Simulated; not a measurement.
# What HF and r²SCAN cost for C2H9AlAs

C2H9AlAs (SMILES [CH3][AlH][CH2][AsH3+]) has 13 atoms, and is taken here with a charge of +1 and with spin multiplicity 1. A run at the r²SCAN-D4/def2-SVP level (123 basis functions) needed 1.2 s, on 2 threads of an Intel Xeon Gold 6455B (Sapphire Rapids).

Neighbour distances include: C–As 1.93 Å, Al–C 1.95 to 2.10 Å, As–H 1.47 Å, Al–H 1.57 Å. Single points, computed with an electronic-structure code. Hardware for each run: 2 threads of an Intel Xeon Gold 6455B (Sapphire Rapids).

| Method | Basis | Energy (hartree) | Wall time | Notes |
| --- | --- | --- | --- | --- |
| r²SCAN-D4 | def2-SVP (123 functions) | −2559.15141 | 1.2 s | no search from other starts |
| HF | STO-3G (46 functions) | −2528.20730 | 0.20 s |  |

No cost ratio is given, since the runs differ in settings.

The r²SCAN-D4/def2-SVP run was launched with `dft run input.yaml --threads 2 --pin off --max-ram 4350MiB --events-out events.jsonl --progress --plain --runs-dir runs`.

Each time is the wall time of a single run on a host shared with other jobs, which makes it rough. The program was a development build of December 2026, and later builds may differ in speed. Unless noted, its times include a search for a lower state from other starts. Results belong to these settings; their convergence is not shown here.
